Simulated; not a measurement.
# KLuO2 at 3 levels of theory: results, times and hardware

The system is a crystal of composition KLuO2. A run at the r²SCAN level (8 atoms, 12×12×2 k mesh) took 83 s, on 1 thread of an Arm Neoverse N1. Every run below took under five minutes.

Cell: 8 atoms, space group P6_3/mmc, edges of 3.402, 3.402 and 12.501 Å, angles of 90°, 90° and 120°, 15.66 Å³ per atom. Single points with forces and stress, run with an electronic-structure code. Settings: no spin polarisation. Each one ran with 1 thread of an Arm Neoverse N1.
- PBE (plane waves to 420 eV with PAW; 6×6×1 mesh): 8.1 s; gap 3.55 eV, pressure 0.0 GPa, largest force 0.000 eV/Å
- r²SCAN (plane waves to 500 eV with PAW; 12×12×2 mesh): 83 s; gap 4.12 eV, pressure −3.2 GPa, largest force 0.170 eV/Å

No ratio is drawn from the two times, since the runs differ in settings.

Starting cell: 8 atoms, space group P6_3/mmc, edges of 3.920, 3.920 and 14.018 Å, angles of 90°, 90° and 120°, 23.32 Å³ per atom. Relaxation of cell and atoms, run with an electronic-structure code. Further output: fields on a grid. Settings: plane waves to 500 eV with PAW; a 12×12×2 k mesh; no spin polarisation. r²SCAN+rVV10 took 53 s on 4 threads of an Arm Neoverse V2. Result: relaxed volume 23.41 Å³/atom, no gap.

The r²SCAN run was launched with `dft run input.yaml --threads 1 --pin off --max-ram 2560MiB --backend cpu --events-out ev --progress --plain --runs-dir out`.

Times are wall-clock times, each measured once on a host shared with other jobs, which makes it rough. The program was a development build of December 2026, and later builds may differ in speed. Gaps are read on the k mesh, which can miss the band edges. Results belong to these settings; their convergence is not shown here.
